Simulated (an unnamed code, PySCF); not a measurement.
# VN3H6 at 5 levels of theory: results, times and hardware

VN3H6 has 10 atoms, and is taken here with a charge of +1 and with spin multiplicity 2. A run at the CCSD(T)/def2-TZVP level (174 basis functions) finished in 97 s in the unnamed code, on 4 threads of an Intel Xeon 6975P-C (Granite Rapids), building on an earlier run.

Neighbour distances: V–N 1.85 to 1.86 Å, N–H 1.03 Å. Single points, computed with the unnamed code. Settings: def2-TZVP (174 functions); unrestricted; no search from other starts. Hardware for each run: 4 threads of an Intel Xeon 6975P-C (Granite Rapids).

| Method | Energy (hartree) | Correlation energy (hartree) | Wall time | Notes |
| --- | --- | --- | --- | --- |
| PBE-D4 | −1111.33932 | – | 2.0 s | started from an earlier run |
| r²SCAN-D4 | −1111.62820 | – | 6.0 s | started from an earlier run |
| PBE0-D4 | −1111.32676 | – | 5.0 s |  |
| CCSD(T) | −1110.67185 | −1.09790 | 97 s | 8 frozen orbitals; started from an earlier run |

No ratio to PBE-D4 is drawn for r²SCAN-D4, PBE0-D4 or CCSD(T), because of different settings or a start from an earlier run. ⟨S²⟩ of the unrestricted determinant reaches 1.66, against 0.75 for a pure spin state. The T1 diagnostic reaches 0.092, so coupled cluster is less dependable here than usual.

Another geometry was used too. Neighbour distances: V–N 1.77 Å, N–H 1.02 Å. Single point, run with PySCF 2.14.0. Settings: 6-31G* (88 functions); unrestricted. MP2 (8 frozen orbitals) result: energy −1110.14057 hartree, correlation energy −0.75594 hartree.

⟨S²⟩ of the unrestricted determinant reaches 1.51, against 0.75 for a pure spin state.

The CCSD(T)/def2-TZVP run was launched with `dft run in.yaml --threads 4 --pin off --events-out ev --progress --plain --max-ram 8704MiB`.

Each time is the wall time of a single run on a host shared with other jobs, which makes it rough. The times of the unnamed code are those of a development build of December 2026. The results hold for the settings shown, and need not be converged.
